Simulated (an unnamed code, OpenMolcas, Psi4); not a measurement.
# The cost of calculations on SnH2F

SnH2F (SMILES [F][SnH2]) has 4 atoms, and is taken here as neutral and with spin multiplicity 4, which need not be its ground state. A run at the CCSD(T)/def2-TZVPP level (109 basis functions) took 3.5 min in the unnamed code, on 1 thread of an Arm Neoverse V1.

Neighbour distances: Sn–F 1.93 Å, Sn–H 1.73 Å. Single points, computed with the unnamed code. Settings: unrestricted.

| Method | Basis | Energy (hartree) | Correlation energy (hartree) | Wall time | Hardware | Notes |
| --- | --- | --- | --- | --- | --- | --- |
| PBE | STO-3G (34 functions) | −6063.88358 | – | 3.6 s | 1 thread, Arm Neoverse V2 |  |
| revPBE | STO-3G (34 functions) | −6064.22397 | – | 3.6 s | 1 thread, Arm Neoverse V2 |  |
| r²SCAN | STO-3G (34 functions) | −6064.75351 | – | 10 s | 1 thread, Arm Neoverse V2 |  |
| HF | STO-3G (34 functions) | −6062.22338 | – | 1.2 s | 1 thread, Arm Neoverse V2 |  |
| B3LYP | STO-3G (34 functions) | −6064.58065 | – | 3.6 s | 1 thread, Arm Neoverse V2 |  |
| HSE06 | STO-3G (34 functions) | −6064.24985 | – | 4.5 s | 1 thread, Arm Neoverse V2 |  |
| ωB97M-V | STO-3G (34 functions) | −6064.68766 | – | 34 s | 1 thread, Arm Neoverse V2 |  |
| B2PLYP | STO-3G (34 functions) | −6064.00168 | – | 4.2 s | 1 thread, Arm Neoverse V2 | 19 frozen orbitals |
| MP2 | STO-3G (34 functions) | −6062.24708 | −0.02370 | 1.4 s | 1 thread, Arm Neoverse V2 | 19 frozen orbitals |
| RPA@PBE | STO-3G (34 functions) | −6062.29015 | −0.15361 | 4.8 s | 1 thread, Arm Neoverse V2 | 19 frozen orbitals |
| CCSD(T) | STO-3G (34 functions) | −6062.26314 | −0.03976 | 1.7 s | 1 thread, Arm Neoverse V2 | 19 frozen orbitals |
| CCSD(T) | def2-TZVPP (109 functions) | −314.33368 | −0.58270 | 3.5 min | 1 thread, Arm Neoverse V1 | 5 frozen orbitals; core potential |
| CCSDT | STO-3G (34 functions) | −6062.26342 | −0.04004 | 2.4 s | 1 thread, Arm Neoverse V2 | 19 frozen orbitals |
| CCSDT(Q) | STO-3G (34 functions) | −6062.26343 | −0.04005 | 2.8 s | 1 thread, Arm Neoverse V2 | 19 frozen orbitals |
| full CI | STO-3G (34 functions) | −6062.26343 | – | 3.3 s | 1 thread, Arm Neoverse V2 | 19 frozen orbitals |

No ratio to PBE/STO-3G is drawn for the higher levels, because of different hardware or settings or searches for a lower state. CCSDT(Q)/STO-3G lies 0.29 millihartree below CCSD(T)/STO-3G.

The geometry is the same as above. Single points, run with Psi4 1.11. Settings: def2-TZVPP (109 functions); unrestricted; core potential.

| Method | Energy (hartree) | Correlation energy (hartree) | Dipole (D) | Notes |
| --- | --- | --- | --- | --- |
| PBE | −315.05403 | – | 1.38 | also forces |
| r²SCAN | −315.18798 | – | 1.54 |  |
| HF | −313.75098 | – | 2.80 | also forces |
| ωB97M-V | −315.04737 | – | 2.12 |  |
| B2PLYP | −314.87037 | – | – | 5 frozen orbitals |
| MP2 | −314.31202 | −0.56104 | – | 5 frozen orbitals |
| MP3 | −314.29945 | −0.54847 | – | 5 frozen orbitals |

The geometry is the same as above. Single points, computed with OpenMolcas 26.06. Settings: def2-TZVPP (109 functions); unrestricted; core potential. Each one ran with 1 thread of an Intel Xeon Platinum 8259CL (Cascade Lake).

| Method | Energy (hartree) | Dipole (D) |
| --- | --- | --- |
| PBE | −315.05402 | 1.38 |
| r²SCAN | −315.18777 | 1.54 |
| HF | −313.75098 | 2.80 |
| PBE0 | −315.04896 | 1.85 |

The CCSD(T)/def2-TZVPP run was launched with `dft run run.yaml --threads 1 --pin off --max-ram 3480MiB --events-out events.jsonl --progress --plain --runs-dir runs`.

Each time is the wall time of a single run on a shared host, where other jobs can slow it. The unnamed code was a development build of December 2026, and later builds may differ in speed. Unless noted, its times include a search for a lower state from other starts. The results hold for the settings shown, and need not be converged.
